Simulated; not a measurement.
Timings for NaTl: PBE and r²SCAN

The system is a crystal of composition NaTl. A run at the r²SCAN level (2 atoms, 12×12×12 k mesh) needed 22 s, on 1 thread of an AMD EPYC 7R43 (Zen 3). Every run below took under a minute.

Starting cell: 2 atoms, space group P4/mmm, edges of 2.872, 2.872 and 6.339 Å, angles of 90°, 26.15 Å³ per atom. Relaxation of cell and atoms, run with an electronic-structure code. Settings: plane waves to 420 eV with PAW; a 7×7×3 k mesh; no spin polarisation. PBE took 6.4 s on 1 thread of an AMD EPYC 7R43 (Zen 3). Result: relaxed volume 33.46 Å³/atom, no gap.

Another cell: 2 atoms, space group P4/mmm, edges of 3.993, 3.993 and 3.618 Å, angles of 90°, 28.84 Å³ per atom. Single point with forces and stress, computed with an electronic-structure code. Settings: plane waves to 500 eV with PAW; a 12×12×12 k mesh; no spin polarisation. r²SCAN took 22 s on 1 thread of an AMD EPYC 7R43 (Zen 3). Result: no gap, pressure −1.2 GPa.

The r²SCAN run was launched with:
    dft run input.yaml --threads 1 --pin off --max-ram 2560MiB --backend cpu --events-out ev --progress --plain --runs-dir out

Each time is the wall time of a single run on a host shared with other jobs, which makes it rough. The times of the program are those of a development build of December 2026. Results belong to these settings; their convergence is not shown here.
